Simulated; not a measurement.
# ZnHOClF: results and run times by method

ZnHOClF has 5 atoms, and is taken here as neutral and with spin multiplicity 2. A geometry optimisation at the B3LYP-D4/def2-SVP level (82 basis functions) took 73 s, on 2 threads of an Intel Xeon 6975P-C (Granite Rapids).

Neighbour distances at the start: Zn–Cl 2.20 Å, Zn–O 1.77 Å, O–H 0.97 Å. No bond of normal length joins ZnHOCl and F, which come within 2.69 Å. Geometry optimisation, run with an electronic-structure code. Settings: def2-SVP (82 functions); unrestricted. B3LYP-D4 took 73 s on 2 threads of an Intel Xeon 6975P-C (Granite Rapids). Result: energy −2414.77973 hartree, dipole 1.96 D.

Neighbour distances at the start: Zn–Cl 2.20 Å, Zn–O 1.77 Å, O–H 0.96 Å. No bond of normal length joins ZnHOCl and F, which come within 2.70 Å. Geometry optimisation, computed with an electronic-structure code. Settings: def2-SVP (82 functions); unrestricted. PBE0 took 61 s on 2 threads of an Intel Xeon 6975P-C (Granite Rapids). Result: energy −2414.13953 hartree, dipole 1.97 D.

The B3LYP-D4 run was launched with `dft run input.yaml --threads 2 --pin off --max-ram 3072MiB --backend cpu --events-out ev --progress --plain --runs-dir out`.

Times are wall-clock times, each measured once on a host shared with other jobs, which makes it rough. The times of the program are those of a development build of December 2026. Unless noted, its times include a search for a lower state from other starts. The results hold for the settings shown, and need not be converged.
